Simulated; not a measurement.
# Timings for ZrO2: PBE, HSE06 and more

The system is a crystal of composition ZrO2. A run at the HSE06 level (3 atoms, 6×6×6 k mesh) took 27 s, on 2 threads of an Arm Neoverse V2. Every run below took under a minute.

Cell: 3 atoms, space group R-3m, edges of 4.905 Å, angles of 39.2°, 14.15 Å³ per atom. Single points with forces, stress, populations and fields on a grid, computed with an electronic-structure code. Settings: no spin polarisation. Each run used 2 threads of an Arm Neoverse V2.

| Method | Basis | k mesh | Gap (eV) | Pressure (GPa) | Largest force (eV/Å) | Wall time | Notes |
| --- | --- | --- | --- | --- | --- | --- | --- |
| PBE | PAW, 420 eV | 12×12×12 | 4.12 | 0.0 | 0.001 | 23 s | also bands on a path, DOS and Bader charges |
| r²SCAN | PAW, 500 eV | 12×12×12 | 4.62 | −2.9 | 0.177 | 9.7 s |  |
| HSE06 | PAW, 420 eV | 6×6×6 | 5.75 | −4.7 | 0.438 | 27 s |  |

No ratio to PBE is drawn for r²SCAN or HSE06, since the runs differ in settings.

The HSE06 run was launched with `dft run input.yaml --threads 2 --pin off --max-ram 2662MiB --backend cpu --events-out ev --progress --plain --runs-dir out`.

Times are wall-clock times, each measured once on a host shared with other jobs, which makes it rough. The times of the program are those of a development build of December 2026. Gaps are read on the k mesh, which can miss the band edges. The results hold for the settings shown, and need not be converged.
